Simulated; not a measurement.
The cost of calculations on C10H10CoI2N2

C10H10CoI2N2 has 25 atoms, and is taken here as neutral and with spin multiplicity 2. A run at the RPA@PBE/def2-SVP level (301 basis functions) needed 21 s, on one NVIDIA H100 GPU and 2 threads of an AMD EPYC 7R13 (Zen 3), building on an earlier run. Every run below took under a minute.

Neighbour distances include: Co–I 2.54 Å, Co–N 2.00 Å, C–N 1.35 Å, C–C 1.39 to 1.40 Å. Single points, run with an electronic-structure code. Settings: unrestricted; no search from other starts; core potential; started from an earlier run. Hardware for each run: one NVIDIA H100 GPU and 2 threads of an AMD EPYC 7R13 (Zen 3).

Method     Basis                      Energy (hartree)  Correlation energy (hartree)  Wall time  Notes
PBE-D4     def2-SVP (301 functions)   −2473.51362       –                             18 s
r²SCAN-D4  def2-TZVP (577 functions)  −2475.05897       –                             27 s       density fitting
PBE0-D4    def2-SVP (301 functions)   −2473.60079       –                             29 s
ωB97M-V    def2-TZVP (577 functions)  −2474.79279       –                             55 s       density fitting
MP2        def2-SVP (301 functions)   −2469.80041       −2.10661                      35 s       25 frozen orbitals
RPA@PBE    def2-SVP (301 functions)   −2470.92261       −3.50984                      21 s       25 frozen orbitals

No ratio to PBE-D4/def2-SVP is drawn for the higher levels, because of different settings or a start from an earlier run. ⟨S²⟩ of the unrestricted determinant reaches 2.57, against 0.75 for a pure spin state.

The RPA@PBE/def2-SVP run was launched with:
    dft run in.yaml --threads 2 --pin off --events-out ev --progress --plain --max-ram 32768MiB --backend cuda --devices 0, --max-vram 18GiB

Each time is the wall time of a single run on a host shared with other jobs, which makes it rough. Other jobs may have used the GPU too. The program was a development build of December 2026, and later builds may differ in speed. Results belong to these settings; their convergence is not shown here.
